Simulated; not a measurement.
# C3H7NOSi: results and run times by method

C3H7NOSi (SMILES C#COC(N)[SiH3]) has 13 atoms, and is taken here as neutral and with spin multiplicity 1. A run at the CCSD(T)/def2-TZVPP level (295 basis functions) finished in 16 min, on 4 threads of an Arm Neoverse V1.

Neighbour distances include: Si–C 1.91 Å, C–O 1.29 to 1.51 Å, C–N 1.40 Å, C–C 1.20 Å. Single points, computed with an electronic-structure code. Each one ran with 4 threads of an Arm Neoverse V1.

| Method | Basis | Energy (hartree) | Correlation energy (hartree) | HOMO–LUMO gap (eV) | Dipole (D) | Wall time | Notes |
| --- | --- | --- | --- | --- | --- | --- | --- |
| LDA | def2-TZVPP (295 functions) | −534.75918 | – | 5.04 | – | 1.8 s |  |
| revPBE-D4 | def2-TZVPP (295 functions) | −537.89726 | – | 5.10 | – | 2.7 s |  |
| B97M-V | def2-TZVPP (295 functions) | −537.89340 | – | 5.48 | – | 12 s |  |
| r²SCAN-D4 | def2-TZVPP (295 functions) | −537.83538 | – | 5.75 | 1.83 | 6.5 s | also forces |
| HSE06-D4 | def2-TZVPP (295 functions) | −537.57580 | – | 6.41 | – | 4.5 s |  |
| LC-ωPBE | def2-TZVPP (295 functions) | −537.74359 | – | 12.00 | – | 3.5 s |  |
| PBE0-D4 | def2-TZVPP (295 functions) | −537.59604 | – | 7.18 | – | 4.0 s |  |
| B2PLYP | def2-TZVPP (295 functions) | −537.68288 | – | – | – | 8.0 s | 10 frozen orbitals |
| MP2 | def2-QZVPP (565 functions) | −537.06497 | −1.11703 | – | – | 38 s | 10 frozen orbitals |
| RPA@PBE | def2-TZVPP (295 functions) | −537.55508 | −1.69978 | – | – | 8.0 s | 10 frozen orbitals |
| CCSD(T) | def2-TZVPP (295 functions) | −537.05959 | −1.13166 | – | – | 16 min | 10 frozen orbitals |

On like hardware and at like settings, B2PLYP/def2-TZVPP took about 4.6 times as long as LDA/def2-TZVPP, RPA@PBE/def2-TZVPP about 4.6 times and CCSD(T)/def2-TZVPP about 540 times. No ratio to LDA/def2-TZVPP is drawn for r²SCAN-D4/def2-TZVPP or MP2/def2-QZVPP, since the runs differ in settings.

The CCSD(T)/def2-TZVPP run was launched with `dft run in.yaml --threads 4 --pin off --events-out ev --progress --plain --max-ram 10444MiB`.

Each time is the wall time of a single run on a host shared with other jobs, which makes it rough. The program was a development build of December 2026, and later builds may differ in speed. Unless noted, its times include a search for a lower state from other starts. Results belong to these settings; their convergence is not shown here.
